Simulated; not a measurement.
# Mg3H5 at 6 levels of theory: results, times and hardware

Mg3H5 has 8 atoms, and is taken here with a charge of −1 and with spin multiplicity 1. A run at the CCSD(T)/def2-TZVPPD level (190 basis functions) needed 86 s, on 4 threads of an Arm Neoverse V2, building on an earlier run.

Neighbour distances: Mg–Mg 2.97 to 3.33 Å, Mg–H 1.75 to 2.02 Å. Single points, computed with an electronic-structure code. Settings: no search from other starts; started from an earlier run. Each one ran with 4 threads of an Arm Neoverse V2.

| Method | Basis | Energy (hartree) | Correlation energy (hartree) | HOMO–LUMO gap (eV) | Wall time | Notes |
| --- | --- | --- | --- | --- | --- | --- |
| PBE-D4 | def2-TZVPD (150 functions) | −602.85701 | – | 1.32 | 1.5 s | also forces |
| revPBE-D4 | def2-TZVPD (150 functions) | −603.13057 | – | 1.32 | 1.3 s |  |
| r²SCAN-D4 | def2-TZVPD (150 functions) | −603.15325 | – | 1.49 | 2.6 s |  |
| CAM-B3LYP-D4 | def2-TZVPD (150 functions) | −603.24235 | – | 3.98 | 1.9 s |  |
| PBE0-D4 | def2-TZVPD (150 functions) | −602.91797 | – | 2.40 | 1.4 s |  |
| CCSD(T) | def2-TZVPPD (190 functions) | −602.45617 | −0.74729 | – | 86 s | 3 frozen orbitals |

No ratio to PBE-D4/def2-TZVPD is drawn for the higher levels, since the runs differ in settings. The highest filled level lies above zero in at least one run, where the extra charge is then held only by the finite basis.

The CCSD(T)/def2-TZVPPD run was launched with `dft run in.yaml --threads 4 --pin off --events-out ev --progress --plain --max-ram 3916MiB`.

Times are wall-clock times, each measured once on a host shared with other jobs, which makes it rough. The times of the program are those of a development build of December 2026. The results hold for the settings shown, and need not be converged.
